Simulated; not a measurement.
# CuN2H6 at 3 levels of theory: results, times and hardware

CuN2H6 has 9 atoms, and is taken here as neutral and with spin multiplicity 2. A run at the PBE0-D4/def2-TZVP level (143 basis functions) took 7.0 s, on 2 threads of an Intel Xeon Platinum 8259CL (Cascade Lake), building on an earlier run. Every run below took under ten seconds.

Neighbour distances: Cu–N 1.92 Å, N–H 1.02 Å. Single points, run with an electronic-structure code. Settings: def2-TZVP (143 functions); unrestricted; no search from other starts; started from an earlier run. Each one ran with 2 threads of an Intel Xeon Platinum 8259CL (Cascade Lake).
- PBE-D4: 4.9 s; energy −1753.30201 hartree
- r²SCAN-D4: 9.0 s; energy −1753.59773 hartree
- PBE0-D4: 7.0 s; energy −1753.30014 hartree

No ratio to PBE-D4 is drawn for r²SCAN-D4 or PBE0-D4, because of a start from an earlier run.

The PBE0-D4 run was launched with `dft run in.yaml --threads 2 --pin off --events-out ev --progress --plain --max-ram 4352MiB`.

Times are wall-clock times, each measured once on a shared host, where other jobs can slow it. The times of the program are those of a development build of December 2026. The results hold for the settings shown, and need not be converged.
